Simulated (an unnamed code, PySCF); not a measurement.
# The cost of calculations on C3H7NS

C3H7NS (SMILES CN=CCS) has 12 atoms, and is taken here as neutral and with spin multiplicity 1. A run at the CCSD(T)/def2-SVP level (109 basis functions) took 12 s in the unnamed code, on 2 threads of an Arm Neoverse V1.

Neighbour distances include: C–S 1.82 Å, C–N 1.26 to 1.43 Å, C–C 1.49 Å, S–H 1.35 Å. Single points, run with the unnamed code. Each run used 2 threads of an Arm Neoverse V1.
- MP2 (def2-TZVPP, 264 functions; 9 frozen orbitals): 8.1 s; energy −570.59862 hartree, correlation energy −0.88643 hartree
- CCSD(T) (def2-SVP, 109 functions; 9 frozen orbitals): 12 s; energy −570.17513 hartree, correlation energy −0.79621 hartree

No cost ratio is given, since the runs differ in settings.

Another geometry was used too. Neighbour distances include: C–S 1.84 Å, C–N 1.25 to 1.43 Å, C–C 1.48 Å, S–H 1.33 Å. NMR calculation, run with PySCF 2.14.0 (with in-house routines). Settings: 6-311+G(2d,p) (185 functions); density fitting; continuum solvent, water; B3LYP. Result: mean C shielding 99.7 ppm, mean H shielding 28.18 ppm, HOMO–LUMO gap 6.14 eV.

Neighbour distances include: C–S 1.84 Å, C–N 1.25 to 1.43 Å, C–C 1.48 Å, S–H 1.33 Å. Single point, run with the unnamed code. Settings: def2-SVP (109 functions); no search from other starts. r²SCAN-D4 took 2.4 s on 2 threads of an Arm Neoverse V1. Result: energy −571.06185 hartree.

The CCSD(T)/def2-SVP run was launched with `dft run input.yaml --threads 2 --pin off --max-ram 4350MiB --events-out events.jsonl --progress --plain --runs-dir runs`.

Each time is the wall time of a single run on a host shared with other jobs, which makes it rough. The times of the unnamed code are those of a development build of December 2026. Unless noted, its times include a search for a lower state from other starts. The results hold for the settings shown, and need not be converged.
